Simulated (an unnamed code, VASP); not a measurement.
# Al5: results and run times by method

The system is an interface cell of composition Al5. A relaxation of the atoms and part of the cell at the r²SCAN level (5 atoms, 21×21×7 k mesh) took 68 s in the unnamed code, on 4 threads of an Intel Xeon Platinum 8259CL (Cascade Lake).

Starting cell: 5 atoms, edges of 2.822, 2.822 and 11.521 Å, angles of 90°, 90° and 120°. Relaxation of the atoms and part of the cell, computed with the unnamed code. Further output: fields on a grid. Settings: plane waves to 500 eV with PAW (an earlier set); a 21×21×7 k mesh; no spin polarisation. r²SCAN took 68 s on 4 threads of an Intel Xeon Platinum 8259CL (Cascade Lake). Result: no gap.

Another structure of this composition: 5 atoms, edges of 2.857, 2.857 and 11.712 Å, angles of 90°, 90° and 120°. Single point with forces, stress and fields on a grid, run with VASP 6.6.1. Settings: plane waves to 400 eV with PAW (Al); a 21×21×7 k mesh; no spin polarisation. PBE with 1 MPI rank on an AMD EPYC (Zen 5). Result: no gap.

The r²SCAN run was launched with `dft run input.yaml --threads 4 --pin off --max-ram 10240MiB --backend cpu --events-out ev --progress --plain --runs-dir out`.

Times are wall-clock times, each measured once on a shared host, where other jobs can slow it. The unnamed code was a development build of December 2026, and later builds may differ in speed. The results hold for the settings shown, and need not be converged.
